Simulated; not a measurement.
# The cost of calculations on C2H5AlSi

C2H5AlSi (SMILES [CH3][Al]1[CH]=[SiH]1) has 9 atoms, and is taken here as neutral and with spin multiplicity 1. A run at the CCSD(T)/def2-TZVPP level (216 basis functions) finished in 64 s, on 2 threads of an Arm Neoverse V2. Every run below took under five minutes.

Neighbour distances include: Al–Si 2.28 Å, Si–C 1.76 Å, Al–C 1.88 to 1.94 Å, Si–H 1.50 Å. Single points, run with an electronic-structure code. Settings: def2-TZVPP (216 functions). Each run used 2 threads of an Arm Neoverse V2.

| Method | Energy (hartree) | Correlation energy (hartree) | HOMO–LUMO gap (eV) | Wall time | Notes |
| --- | --- | --- | --- | --- | --- |
| PBE-D4 | −610.73295 | – | – | 2.7 s |  |
| r²SCAN-D4 | −611.01992 | – | – | 6.0 s |  |
| B3LYP-D4 | −611.17715 | – | – | 3.4 s |  |
| PBE0-D4 | −610.79047 | – | 5.39 | 3.6 s |  |
| ωB97M-V | −611.03769 | – | – | 12 s |  |
| CCSD(T) | −610.05718 | −0.59330 | – | 64 s | 12 frozen orbitals |

At the same numerical settings on the same kind of machine, r²SCAN-D4 took about 2.3 times as long as PBE-D4, ωB97M-V about 4.3 times and CCSD(T) about 24 times.

The CCSD(T) run was launched with `dft run in.yaml --threads 2 --pin off --events-out ev --progress --plain --max-ram 4352MiB`.

Each time is the wall time of a single run on a shared host, where other jobs can slow it. The times of the program are those of a development build of December 2026. Unless noted, its times include a search for a lower state from other starts. The results hold for the settings shown, and need not be converged.
